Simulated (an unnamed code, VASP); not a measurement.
# What HSE06 cost for In4Ga6P10

The system is an interface cell of composition In4Ga6P10. A run at the HSE06 level (20 atoms, 4×3×1 k mesh) needed 2.1 min in the unnamed code, on 7 threads of an Arm Neoverse V2.

Cell: 20 atoms, edges of 3.846, 5.438 and 20.376 Å, angles of 90°. Single points with forces, populations and analysis of states, computed with the unnamed code. Settings: a 4×3×1 k mesh; no spin polarisation. Hardware for each run: 7 threads of an Arm Neoverse V2.

| Method | Basis | Gap (eV) | Largest force (eV/Å) | Wall time |
| --- | --- | --- | --- | --- |
| r²SCAN | PAW, 500 eV | 0.76 | 0.061 | 13 s |
| HSE06 | PAW, 420 eV | 1.17 | 0.042 | 2.1 min |

No cost ratio is given, since the runs differ in settings.

The cell is the same as above. Single points with forces and stress, run with VASP 6.6.1. Settings: no spin polarisation.

| Method | Basis | k mesh | Gap (eV) | Largest force (eV/Å) |
| --- | --- | --- | --- | --- |
| PBEsol | PAW (Ga_d, In_d, P), 400 eV | 6×4×1 | 0.43 | 0.014 |
| r²SCAN | PAW (Ga_d, In_d, P), 440 eV | 4×3×1 | 0.75 | 0.049 |

The HSE06 run was launched with `dft run in.yaml --threads 7 --pin off --max-ram 13300MiB --runs-dir r --events-out ev --progress --plain`.

Each time is the wall time of a single run on a host shared with other jobs, which makes it rough. The unnamed code was a development build of December 2026, and later builds may differ in speed. Gaps lie between the cell's highest filled and lowest empty level on the k mesh. The results hold for the settings shown, and need not be converged.
